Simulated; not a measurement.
What HF and r²SCAN cost for CH4CuNO

CH4CuNO has 8 atoms, and is taken here as neutral and with spin multiplicity 1. A run at the r²SCAN-D4/def2-SVP level (93 basis functions) took 1.4 s, on 2 threads of an Arm Neoverse V2. Every run below took under ten seconds.

Neighbour distances: C–O 1.15 Å, C–N 1.20 Å, Cu–H 1.37 to 1.49 Å, N–H 1.00 Å. No bond of normal length joins CHNO and CuH3, which come within 1.81 Å. Single points, computed with an electronic-structure code. Hardware for each run: 2 threads of an Arm Neoverse V2.

Method     Basis                    Energy (hartree)  Wall time  Notes
r²SCAN-D4  def2-SVP (93 functions)  −1810.42544       1.4 s      no search from other starts
HF         STO-3G (37 functions)    −1787.46350       0.69 s

No cost ratio is given, since the runs differ in settings.

The r²SCAN-D4/def2-SVP run was launched with:
    dft run input.yaml --threads 2 --pin off --max-ram 4350MiB --events-out events.jsonl --progress --plain --runs-dir runs

Each time is the wall time of a single run on a shared host, where other jobs can slow it. The times of the program are those of a development build of December 2026. Unless noted, its times include a search for a lower state from other starts. Results belong to these settings; their convergence is not shown here.
